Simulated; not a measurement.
# The cost of calculations on Sr2Zn2As3

The system is a crystal of composition Sr2Zn2As3. A run at the HSE06 level (14 atoms, 4×4×2 k mesh) finished in 5.5 min, on 4 threads of an AMD EPYC 9R45 (Zen 5).

Cell: 14 atoms, space group C2/m, edges of 8.349, 8.349 and 11.835 Å, angles of 125.4°, 125.4° and 30.8°, 24.14 Å³ per atom. Single points with forces, stress, DOS, Bader charges, populations and fields on a grid, computed with an electronic-structure code. Settings: no spin polarisation. Hardware for each run: 4 threads of an AMD EPYC 9R45 (Zen 5).
- r²SCAN (plane waves to 500 eV with PAW (an earlier set); 6×6×2 mesh; also bands on a path): 52 s; gap 0.51 eV, pressure −0.4 GPa, largest force 0.238 eV/Å
- HSE06 (plane waves to 420 eV with PAW (an earlier set); 4×4×2 mesh; also bands on a path): 5.5 min; gap 0.80 eV, pressure 0.2 GPa, largest force 0.280 eV/Å
- PBE0 (plane waves to 420 eV with PAW (an earlier set); 4×4×2 mesh): 2.7 min; gap 1.42 eV, pressure 0.0 GPa, largest force 0.273 eV/Å

No ratio to r²SCAN is drawn for HSE06 or PBE0, since the runs differ in settings.

Starting cell: 14 atoms, space group C2/m, edges of 8.383, 8.383 and 11.955 Å, angles of 124.9°, 124.9° and 29.5°, 23.86 Å³ per atom. Relaxation of cell and atoms, run with an electronic-structure code. Settings: plane waves to 500 eV with PAW (an earlier set); a 2×2×2 k mesh; no spin polarisation. r²SCAN took 27 s on 4 threads of an AMD EPYC 9R45 (Zen 5). Result: relaxed volume 24.14 Å³/atom, gap 0.59 eV.

The HSE06 run was launched with `dft run input.yaml --threads 4 --pin off --max-ram 10240MiB --backend cpu --events-out ev --progress --plain --runs-dir out`.

Times are wall-clock times, each measured once on a shared host, where other jobs can slow it. The program was a development build of December 2026, and later builds may differ in speed. Gaps are read on the k mesh, which can miss the band edges. The 2×2×2 mesh is coarse, and a denser one would cost more. The results hold for the settings shown, and need not be converged.
